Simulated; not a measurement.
# How long does PBE0 take for Li5?

Li5 has 5 atoms, and is taken here as neutral and with spin multiplicity 2. A run at the PBE0/def2-TZVPD level (85 basis functions) needed 6.0 s, on 4 threads of an Arm Neoverse V1. Every run below took under ten seconds.

Neighbour distances: Li–Li 2.83 to 2.84 Å. Single points, run with an electronic-structure code. Settings: def2-TZVPD (85 functions); unrestricted. Hardware for each run: 4 threads of an Arm Neoverse V1.

| Method | Energy (hartree) | Wall time | Notes |
| --- | --- | --- | --- |
| PBE | −37.43117 | 1.9 s | no search from other starts; started from an earlier run |
| r²SCAN | −37.51728 | 4.7 s | no search from other starts; started from an earlier run |
| PBE0 | −37.45160 | 6.0 s |  |

No ratio to PBE is drawn for r²SCAN or PBE0, because of different settings or a start from an earlier run. ⟨S²⟩ of the unrestricted determinant reaches 1.48, against 0.75 for a pure spin state.

The PBE0 run was launched with `dft run in.yaml --threads 4 --pin off --events-out ev --progress --plain --max-ram 3916MiB`.

Each time is the wall time of a single run on a host shared with other jobs, which makes it rough. The program was a development build of December 2026, and later builds may differ in speed. Unless noted, its times include a search for a lower state from other starts. The results hold for the settings shown, and need not be converged.
